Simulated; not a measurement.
# What PBE and CCSD(T) cost for CH4Ga

CH4Ga (SMILES [CH3][GaH]) has 6 atoms, and is taken here as neutral and with spin multiplicity 4, which need not be its ground state. A run at the CCSD(T)/aug-cc-pVDZ level (95 basis functions) finished in 75 s, on 1 thread of an Arm Neoverse V2. Every run below took under five minutes.

Neighbour distances: Ga–C 1.99 Å, Ga–H 1.60 Å, C–H 1.09 Å. Single points, computed with an electronic-structure code. Settings: aug-cc-pVDZ (95 functions); unrestricted. Each run used 1 thread of an Arm Neoverse V2.

| Method | Energy (hartree) | Correlation energy (hartree) | Wall time | Notes |
| --- | --- | --- | --- | --- |
| PBE | −1964.76869 | – | 11 s |  |
| SVWN5 | −1961.69689 | – | 6.0 s |  |
| r²SCAN | −1965.08738 | – | 24 s |  |
| HF | −1963.22365 | – | 7.2 s |  |
| B3LYP | −1965.17398 | – | 14 s |  |
| BHLYP | −1965.06264 | – | 14 s |  |
| PBE0 | −1964.81703 | – | 14 s |  |
| B2PLYP | −1964.65676 | – | 17 s | 10 frozen orbitals |
| MP2 | −1963.43599 | −0.21235 | 6.0 s | 10 frozen orbitals |
| CCSD(T) | −1963.48313 | −0.25949 | 75 s | 10 frozen orbitals |

No ratio to PBE is drawn for the higher levels, because of different settings or searches for a lower state. MP2 gives 82 % of the correlation energy of CCSD(T).

The CCSD(T) run was launched with `dft run input.yaml --threads 1 --pin off --max-ram 2610MiB --events-out events.jsonl --progress --plain --runs-dir runs`.

Times are wall-clock times, each measured once on a shared host, where other jobs can slow it. The times of the program are those of a development build of December 2026. Unless noted, its times include a search for a lower state from other starts. Results belong to these settings; their convergence is not shown here.
